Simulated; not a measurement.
# Si48HO96 at 3 levels of theory: results, times and hardware

The system is a supercell of composition Si48HO96 with a charge of +1 per cell. A run at the HSE06 level (145 atoms, 1×1×1 k mesh) took 2.9 min, on 8 threads of an Intel Xeon 6975P-C (Granite Rapids), building on an earlier run. Every run below took under five minutes.

Cell: 145 atoms, edges of 11.362, 14.372 and 14.189 Å, angles of 90°, 90° and 108.4°, 15.16 Å³ per atom. Single points with forces, computed with an electronic-structure code. Settings: no spin polarisation. Each one ran with 8 threads of an Intel Xeon 6975P-C (Granite Rapids).

| Method | Basis | k mesh | Gap (eV) | Largest force (eV/Å) | Wall time | Notes |
| --- | --- | --- | --- | --- | --- | --- |
| PBE | PAW (an earlier set), 420 eV | 2×2×2 shifted | 5.42 | 0.018 | 92 s | started from an earlier run; also populations and analysis of states |
| r²SCAN | PAW (an earlier set), 500 eV | 1×1×1 | 5.85 | 0.370 | 20 s |  |
| HSE06 | PAW (an earlier set), 420 eV | 1×1×1 | 7.02 | 0.515 | 2.9 min | started from an earlier run; also populations and analysis of states |

No ratio to PBE is drawn for r²SCAN or HSE06, since the runs differ in settings.

The HSE06 run was launched with `dft run input.yaml --threads 8 --pin off --max-ram 19783MiB --backend cpu --events-out ev --progress --plain --runs-dir out`.

Each time is the wall time of a single run on a shared host, where other jobs can slow it. The times of the program are those of a development build of December 2026. Gaps lie between the cell's highest filled and lowest empty level on the k mesh. The results hold for the settings shown, and need not be converged.
